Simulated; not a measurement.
# The cost of calculations on SiH2SeS

SiH2SeS has 5 atoms, and is taken here as neutral and with spin multiplicity 1. A run at the CCSD(T)/def2-TZVPP level (160 basis functions) took 32 s, on 2 threads of an Arm Neoverse V1. Every run below took under a minute.

Neighbour distances include: Se–S 2.20 Å, Si–Se 2.40 Å, Si–S 2.37 Å, S–H 1.35 Å. Single points, run with an electronic-structure code. Settings: def2-TZVPP (160 functions). Hardware for each run: 2 threads of an Arm Neoverse V1.

| Method | Energy (hartree) | Correlation energy (hartree) | HOMO–LUMO gap (eV) | Wall time | Notes |
| --- | --- | --- | --- | --- | --- |
| PBE-D4 | −3089.78430 | – | – | 1.7 s |  |
| r²SCAN-D4 | −3090.38662 | – | – | 4.2 s |  |
| B3LYP-D4 | −3090.53384 | – | – | 2.9 s |  |
| PBE0-D4 | −3089.91439 | – | 4.38 | 2.9 s |  |
| ωB97M-V | −3090.27548 | – | – | 9.0 s |  |
| CCSD(T) | −3088.09348 | −0.62041 | – | 32 s | 19 frozen orbitals |

At the same numerical settings on the same kind of machine, r²SCAN-D4 took about 2.4 times as long as PBE-D4, ωB97M-V about 5.3 times and CCSD(T) about 19 times.

The CCSD(T) run was launched with `dft run in.yaml --threads 2 --pin off --events-out ev --progress --plain --max-ram 4352MiB`.

Times are wall-clock times, each measured once on a host shared with other jobs, which makes it rough. The program was a development build of December 2026, and later builds may differ in speed. Unless noted, its times include a search for a lower state from other starts. Results belong to these settings; their convergence is not shown here.
